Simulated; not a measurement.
# FeAu2S3 at 2 levels of theory: results, times and hardware

The system is a crystal of composition FeAu2S3. A run at the r²SCAN level (6 atoms, 12×12×4 k mesh) finished in 5.6 min, on 1 thread of an Intel Xeon Platinum 8259CL (Cascade Lake). Every run below took under ten minutes.

Cell: 6 atoms, space group P-3m1, edges of 3.496, 3.496 and 9.692 Å, angles of 90°, 90° and 120°, 17.10 Å³ per atom. Single points with forces, stress and populations, computed with an electronic-structure code. Settings: a 12×12×4 k mesh; spin-polarised. Hardware for each run: 1 thread of an Intel Xeon Platinum 8259CL (Cascade Lake).

| Method | Basis | Gap (eV) | Pressure (GPa) | Net moment (μB) | Wall time | Notes |
| --- | --- | --- | --- | --- | --- | --- |
| PBE | PAW, 420 eV | none | 0.0 | 2.65 | 3.4 min | also bands on a path, DOS, Bader charges and fields on a grid |
| r²SCAN | PAW, 500 eV | none | 1.5 | 3.51 | 5.6 min |  |

No cost ratio is given, since the runs differ in settings.

The r²SCAN run was launched with `dft run input.yaml --threads 1 --pin off --max-ram 2560MiB --backend cpu --events-out ev --progress --plain --runs-dir out`.

Each time is the wall time of a single run on a host shared with other jobs, which makes it rough. The program was a development build of December 2026, and later builds may differ in speed. With spin, its times can include a search for a lower state. Some runs may not have reached the lowest state. The results hold for the settings shown, and need not be converged.
